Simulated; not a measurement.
# Timings for C5H2BrN3: r²SCAN, CCSD(T) and more

C5H2BrN3 (SMILES N#Cc1nccnc1Br) has 11 atoms, and is taken here as neutral and with spin multiplicity 1. A run at the CCSD(T)/def2-SVP level (154 basis functions) finished in 31 s, on 2 threads of an Intel Xeon 6975P-C (Granite Rapids).

Neighbour distances: C–Br 1.89 Å, C–N 1.16 to 1.34 Å, C–C 1.40 to 1.44 Å, C–H 1.10 Å. Single points, run with an electronic-structure code. Each run used 2 threads of an Intel Xeon 6975P-C (Granite Rapids).
- MP2 (def2-TZVPP, 324 functions; 17 frozen orbitals): 16 s; energy −2927.97334 hartree, correlation energy −1.61830 hartree
- CCSD(T) (def2-SVP, 154 functions; 17 frozen orbitals): 31 s; energy −2927.04898 hartree, correlation energy −1.41179 hartree

No ratio is drawn from the two times, since the runs differ in settings.

Another geometry was used too. Neighbour distances: C–Br 1.89 Å, C–N 1.14 to 1.33 Å, C–C 1.39 to 1.42 Å, C–H 1.08 Å. Single point, computed with an electronic-structure code. Settings: def2-SVP (154 functions); no search from other starts. r²SCAN-D4 took 3.3 s on 2 threads of an Intel Xeon at 2.7 GHz. Result: energy −2929.32603 hartree, HOMO–LUMO gap 3.60 eV.

The CCSD(T)/def2-SVP run was launched with `dft run input.yaml --threads 2 --pin off --max-ram 5220MiB --events-out events.jsonl --progress --plain --runs-dir runs`.

Each time is the wall time of a single run on a shared host, where other jobs can slow it. The times of the program are those of a development build of December 2026. Unless noted, its times include a search for a lower state from other starts. Results belong to these settings; their convergence is not shown here.
